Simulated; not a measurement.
# How long does MP2 take for CH2F3Te?

CH2F3Te (SMILES FC[Te+](F)F) has 7 atoms, and is taken here with a charge of +1 and with spin multiplicity 1. A run at the MP2/def2-TZVPP level (202 basis functions) needed 9.6 s, on 1 thread of an Intel Xeon Platinum 8259CL (Cascade Lake). Every run below took under a minute.

Neighbour distances: Te–F 1.88 Å, C–Te 2.21 Å, C–F 1.32 Å, C–H 1.10 Å. Single points, computed with an electronic-structure code. Settings: core potential. Each run used 1 thread of an Intel Xeon Platinum 8259CL (Cascade Lake).
- PBE0 (def2-TZVPD, 234 functions; also forces): 17 s; energy −606.37088 hartree, HOMO–LUMO gap 5.82 eV
- MP2 (def2-TZVPP, 202 functions; 8 frozen orbitals): 9.6 s; energy −605.54690 hartree, correlation energy −1.37501 hartree
- CCSD(T) (def2-SVP, 92 functions; 8 frozen orbitals): 18 s; energy −604.56781 hartree, correlation energy −0.86200 hartree

No ratio to PBE0/def2-TZVPD is drawn for MP2/def2-TZVPP or CCSD(T)/def2-SVP, since the runs differ in settings.

Another geometry was used too. Neighbour distances: Te–F 1.89 Å, C–Te 2.22 Å, C–F 1.33 Å, C–H 1.10 Å. Single point, computed with an electronic-structure code. Settings: def2-SVP (92 functions); no search from other starts; core potential. r²SCAN-D4 took 2.6 s on 1 thread of an Intel Xeon Platinum 8259CL (Cascade Lake). Result: energy −606.19122 hartree, HOMO–LUMO gap 3.78 eV.

The MP2/def2-TZVPP run was launched with `dft run input.yaml --threads 1 --pin off --max-ram 2610MiB --events-out events.jsonl --progress --plain --runs-dir runs`.

Each time is the wall time of a single run on a shared host, where other jobs can slow it. The times of the program are those of a development build of December 2026. Unless noted, its times include a search for a lower state from other starts. The results hold for the settings shown, and need not be converged.
